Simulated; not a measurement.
# How long does CCSD(T) take for CH4BClSi?

CH4BClSi has 8 atoms, and is taken here as neutral and with spin multiplicity 1. A run at the CCSD(T)/def2-TZVPP level (202 basis functions) needed 45 s, on 2 threads of an Intel Xeon Platinum 8259CL (Cascade Lake). Every run below took under a minute.

Neighbour distances include: Si–C 1.68 Å, B–C 1.35 Å, Cl–H 1.32 Å, Si–H 1.48 Å. No bond of normal length joins CH3BSi and HCl, which come within 2.02 Å. Single points, run with an electronic-structure code. Settings: def2-TZVPP (202 functions). Each one ran with 2 threads of an Intel Xeon Platinum 8259CL (Cascade Lake).

| Method | Energy (hartree) | Correlation energy (hartree) | HOMO–LUMO gap (eV) | Wall time | Notes |
| --- | --- | --- | --- | --- | --- |
| PBE-D4 | −814.56599 | – | – | 2.5 s |  |
| r²SCAN-D4 | −814.89644 | – | – | 3.8 s |  |
| B3LYP-D4 | −815.05583 | – | – | 3.2 s |  |
| PBE0-D4 | −814.63600 | – | 4.19 | 3.3 s |  |
| ωB97M-V | −814.91356 | – | – | 9.0 s |  |
| CCSD(T) | −813.90059 | −0.64921 | – | 45 s | 12 frozen orbitals |

On like hardware and at like settings, r²SCAN-D4 took about 1.5 times as long as PBE-D4, ωB97M-V about 3.6 times and CCSD(T) about 18 times.

The CCSD(T) run was launched with `dft run in.yaml --threads 2 --pin off --events-out ev --progress --plain --max-ram 4352MiB`.

Times are wall-clock times, each measured once on a shared host, where other jobs can slow it. The times of the program are those of a development build of December 2026. Unless noted, its times include a search for a lower state from other starts. The results hold for the settings shown, and need not be converged.
